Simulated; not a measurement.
# TlIn2GaSe4 at 4 levels of theory: results, times and hardware

The system is a crystal of composition TlIn2GaSe4. A run at the HSE06 level (8 atoms, 4×4×4 k mesh) finished in 4.8 min, on 4 threads of an Intel Xeon 6975P-C (Granite Rapids). Every run below took under five minutes.

Cell: 8 atoms, space group I222, edges of 6.569 Å, angles of 119.6°, 104.9° and 104.5°, 26.63 Å³ per atom. Single points with forces, stress and bands on a path, run with an electronic-structure code. Settings: no spin polarisation. Each run used 4 threads of an Intel Xeon 6975P-C (Granite Rapids).
- PBE (plane waves to 420 eV with PAW; 6×6×6 mesh): 17 s; gap 0.15 eV, pressure 2.4 GPa, largest force 0.250 eV/Å
- r²SCAN (plane waves to 500 eV with PAW; 6×6×6 mesh; also fields on a grid): 30 s; gap 0.42 eV, pressure 0.9 GPa, largest force 0.034 eV/Å
- HSE06 (plane waves to 420 eV with PAW; 4×4×4 mesh; also fields on a grid): 4.8 min; gap 0.58 eV, pressure 1.0 GPa, largest force 0.089 eV/Å

No ratio to PBE is drawn for r²SCAN or HSE06, since the runs differ in settings.

Starting cell: 8 atoms, space group I222, edges of 6.548 Å, angles of 119.2°, 105° and 104.6°, 26.41 Å³ per atom. Relaxation of cell and atoms, computed with an electronic-structure code. Settings: plane waves to 500 eV with PAW; a 4×4×4 k mesh; no spin polarisation. r²SCAN+rVV10 took 53 s on 4 threads of an Intel Xeon 6975P-C (Granite Rapids). Result: relaxed volume 26.63 Å³/atom, gap 0.39 eV.

The HSE06 run was launched with `dft run input.yaml --threads 4 --pin off --max-ram 5529MiB --backend cpu --events-out ev --progress --plain --runs-dir out`.

Each time is the wall time of a single run on a shared host, where other jobs can slow it. The times of the program are those of a development build of December 2026. Gaps are read on the k mesh, which can miss the band edges. Results belong to these settings; their convergence is not shown here.
